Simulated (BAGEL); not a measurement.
# The cost of calculations on C2H4NOS

C2H4NOS (SMILES NC(=O)C[S-]) has 9 atoms, and is taken here with a charge of −1 and with spin multiplicity 1. A run at the B3LYP/cc-pVDZ level (94 basis functions) took 14 s in BAGEL, on 1 thread of an Intel Xeon 6975P-C (Granite Rapids). Every run below took under a minute.

Neighbour distances include: C–S 1.81 Å, C–O 1.23 Å, C–N 1.33 Å, C–C 1.52 Å. Single points, computed with BAGEL 1.2.2. Settings: cc-pVDZ (94 functions); density fitting with qzvpp-jkfit. Each run used 1 thread of an Intel Xeon 6975P-C (Granite Rapids).
- HF: 2.1 s; energy −604.94814 hartree, HOMO–LUMO gap 12.02 eV
- B3LYP: 14 s; energy −606.86071 hartree, HOMO–LUMO gap 5.36 eV
- PBE0: 14 s; energy −606.47998 hartree, HOMO–LUMO gap 5.90 eV

No ratio to HF is drawn for B3LYP or PBE0, because of a very short run. The highest filled level lies above zero in at least one run, where the extra charge is then held only by the finite basis.

The B3LYP run was launched with `BAGEL_NUM_THREADS=1 BAGEL input.json > input.out`.

Each time is the wall time of a single run on a shared host, where other jobs can slow it. The results hold for the settings shown, and need not be converged.
